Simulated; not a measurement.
# C2H7BN: results and run times by method

C2H7BN (SMILES B[N]CC) has 11 atoms, and is taken here as neutral and with spin multiplicity 2. A run at the CCSD(T)/def2-TZVPP level (222 basis functions) needed 7.0 min, on 4 threads of an Intel Xeon Platinum 8488C (Sapphire Rapids). Every run below took under ten minutes.

Neighbour distances include: C–N 1.39 Å, B–N 1.33 Å, C–C 1.52 Å, C–H 1.09 to 1.10 Å. Single points, run with an electronic-structure code. Settings: unrestricted. Each one ran with 4 threads of an Intel Xeon Platinum 8488C (Sapphire Rapids).

| Method | Basis | Energy (hartree) | Correlation energy (hartree) | Dipole (D) | Wall time | Notes |
| --- | --- | --- | --- | --- | --- | --- |
| BLYP-D4 | def2-TZVPP (222 functions) | −159.98077 | – | – | 1.8 s |  |
| revPBE-D4 | def2-TZVPP (222 functions) | −160.01612 | – | – | 1.7 s |  |
| B97M-V | def2-TZVPP (222 functions) | −160.04462 | – | – | 5.5 s |  |
| r²SCAN-D4 | def2-TZVPP (222 functions) | −159.94565 | – | 2.15 | 3.1 s | also forces |
| HSE06-D4 | def2-TZVPP (222 functions) | −159.83482 | – | – | 3.0 s |  |
| LC-ωPBE | def2-TZVPP (222 functions) | −159.93391 | – | – | 3.1 s |  |
| PBE0-D4 | def2-TZVPP (222 functions) | −159.84513 | – | – | 2.6 s |  |
| B2PLYP | def2-TZVPP (222 functions) | −159.89062 | – | – | 3.9 s | 4 frozen orbitals |
| MP2 | def2-QZVPP (438 functions) | −159.65208 | −0.66770 | – | 21 s | 4 frozen orbitals |
| RPA@PBE | def2-TZVPP (222 functions) | −160.02865 | −1.10595 | – | 5.5 s | 4 frozen orbitals |
| CCSD(T) | def2-TZVPP (222 functions) | −159.68083 | −0.70423 | – | 7.0 min | 4 frozen orbitals |

No ratio to BLYP-D4/def2-TZVPP is drawn for the higher levels, because of different settings or searches for a lower state.

The CCSD(T)/def2-TZVPP run was launched with `dft run in.yaml --threads 4 --pin off --events-out ev --progress --plain --max-ram 10444MiB`.

Each time is the wall time of a single run on a shared host, where other jobs can slow it. The times of the program are those of a development build of December 2026. Unless noted, its times include a search for a lower state from other starts. Results belong to these settings; their convergence is not shown here.
